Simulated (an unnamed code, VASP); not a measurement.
# The cost of calculations on In7Sn10Sb7

The system is an interface cell of composition In7Sn10Sb7. A run at the HSE06 level (24 atoms, 4×3×1 k mesh) took 44 s in the unnamed code, on one NVIDIA H100 GPU and 11 threads of an AMD EPYC 7R13 (Zen 3).

Cell: 24 atoms, edges of 4.624, 6.540 and 27.732 Å, angles of 90°. Single point with forces, populations, fields on a grid and analysis of states, computed with the unnamed code. Settings: plane waves to 420 eV with PAW; a 4×3×1 k mesh; no spin polarisation. HSE06 took 44 s on one NVIDIA H100 GPU and 11 threads of an AMD EPYC 7R13 (Zen 3). Result: gap 0.05 eV, largest force 0.076 eV/Å.

The cell is the same as above. Single point with forces, stress and fields on a grid, computed with VASP 6.6.1. Settings: plane waves to 400 eV with PAW (In_d, Sb, Sn_d); a 6×4×1 k mesh; no spin polarisation; PBEsol. Result: no gap, largest force 0.022 eV/Å.

The HSE06 run was launched with `dft run in.yaml --threads 11 --pin off --max-ram 102600MiB --runs-dir r --events-out ev --progress --plain --backend cuda --devices 0, --max-vram 75GiB`.

Each time is the wall time of a single run on a host shared with other jobs, which makes it rough. Other jobs may have used the GPU too. The times of the unnamed code are those of a development build of December 2026. Gaps lie between the cell's highest filled and lowest empty level on the k mesh. The results hold for the settings shown, and need not be converged.
